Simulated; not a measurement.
# Pb2As: results and run times by method

The system is a crystal of composition Pb2As. A relaxation of cell and atoms at the r²SCAN level (6 atoms, 6×6×6 k mesh) took 3.8 min, on 1 thread of an Arm Neoverse V1. Every run below took under five minutes.

Starting cell: 6 atoms, space group I4/mmm, edges of 7.926 Å, angles of 149.9°, 149.9° and 43.1°, 20.85 Å³ per atom. Relaxation of cell and atoms, computed with an electronic-structure code. Settings: plane waves to 500 eV with PAW; a 6×6×6 k mesh; no spin polarisation. r²SCAN took 3.8 min on 1 thread of an Arm Neoverse V1. Result: relaxed volume 28.69 Å³/atom, no gap.

Starting cell: 6 atoms, space group I4/mmm, edges of 7.810 Å, angles of 150.2°, 150.2° and 42.7°, 19.60 Å³ per atom. Relaxation of cell and atoms, computed with an electronic-structure code. Settings: plane waves to 420 eV with PAW; an 8×8×8 k mesh; no spin polarisation. PBEsol took 81 s on 1 thread of an Intel Xeon 6975P-C (Granite Rapids). Result: relaxed volume 27.31 Å³/atom, no gap.

The r²SCAN run was launched with `dft run input.yaml --threads 1 --pin off --max-ram 2560MiB --backend cpu --events-out ev --progress --plain --runs-dir out`.

Times are wall-clock times, each measured once on a host shared with other jobs, which makes it rough. The times of the program are those of a development build of December 2026. The results hold for the settings shown, and need not be converged.
